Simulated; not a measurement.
# Timings for CH6AlOSi: HF and r²SCAN

CH6AlOSi (SMILES C[SiH2][Al+][OH]) has 10 atoms, and is taken here with a charge of +1 and with spin multiplicity 1. A run at the r²SCAN-D4/def2-SVP level (94 basis functions) took 1.7 s, on 2 threads of an Arm Neoverse V1. Every run below took under ten seconds.

Neighbour distances include: Al–Si 2.47 Å, Al–O 1.62 Å, Si–C 1.91 Å, Si–H 1.48 Å. Single points, run with an electronic-structure code. Each run used 2 threads of an Arm Neoverse V1.

| Method | Basis | Energy (hartree) | Wall time | Notes |
| --- | --- | --- | --- | --- |
| r²SCAN-D4 | def2-SVP (94 functions) | −648.27580 | 1.7 s | no search from other starts |
| HF | STO-3G (34 functions) | −639.25692 | 0.12 s |  |

No cost ratio is given, since the runs differ in settings.

The r²SCAN-D4/def2-SVP run was launched with `dft run input.yaml --threads 2 --pin off --max-ram 4350MiB --events-out events.jsonl --progress --plain --runs-dir runs`.

Times are wall-clock times, each measured once on a host shared with other jobs, which makes it rough. The program was a development build of December 2026, and later builds may differ in speed. Unless noted, its times include a search for a lower state from other starts. Results belong to these settings; their convergence is not shown here.
